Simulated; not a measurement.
# What PBE and HSE06 cost for Si20AsH28

Si20AsH28 has 49 atoms, and is taken here with a charge of −1 and with spin multiplicity 3, which need not be its ground state. A run at the HSE06-D4/def2-SVP level (532 basis functions) took 14 s, on one NVIDIA H100 GPU and 2 threads of an AMD EPYC 7R13 (Zen 3), building on an earlier run. Every run below took under a minute.

Neighbour distances: Si–As 2.39 Å, Si–Si 2.35 to 2.41 Å, As–H 1.55 to 1.70 Å, Si–H 1.51 to 1.52 Å. Single points, run with an electronic-structure code. Settings: unrestricted; no search from other starts. Hardware for each run: one NVIDIA H100 GPU and 2 threads of an AMD EPYC 7R13 (Zen 3).

| Method | Basis | Energy (hartree) | Wall time | Notes |
| --- | --- | --- | --- | --- |
| BLYP-D4 | def2-SVP (532 functions) | −8040.75944 | 12 s | density fitting; started from an earlier run |
| PBE-D4 | def2-SVP (532 functions) | −8037.50525 | 6.5 s | density fitting; started from an earlier run |
| r²SCAN-D4 | def2-SVP (532 functions) | −8040.26878 | 11 s | density fitting; started from an earlier run |
| HF | 6-31G (343 functions) | −8027.85413 | 7.0 s |  |
| CAM-B3LYP-D4 | def2-SVP (532 functions) | −8040.90786 | 14 s | density fitting; started from an earlier run |
| HSE06-D4 | def2-SVP (532 functions) | −8038.02081 | 14 s | density fitting; started from an earlier run |
| PBE0-D4 | def2-SVP (532 functions) | −8038.15350 | 7.0 s | density fitting; started from an earlier run |

No ratio to PBE-D4/def2-SVP is drawn for the higher levels, because of a start from an earlier run. The highest filled level lies above zero in at least one run, where the extra charge is then held only by the finite basis.

The HSE06-D4/def2-SVP run was launched with `dft run in.yaml --threads 2 --pin off --events-out ev --progress --plain --max-ram 20480MiB --backend cuda --devices 0, --max-vram 18GiB`.

Each time is the wall time of a single run on a shared host, where other jobs can slow it. Other jobs may have used the GPU too. The program was a development build of December 2026, and later builds may differ in speed. The results hold for the settings shown, and need not be converged.
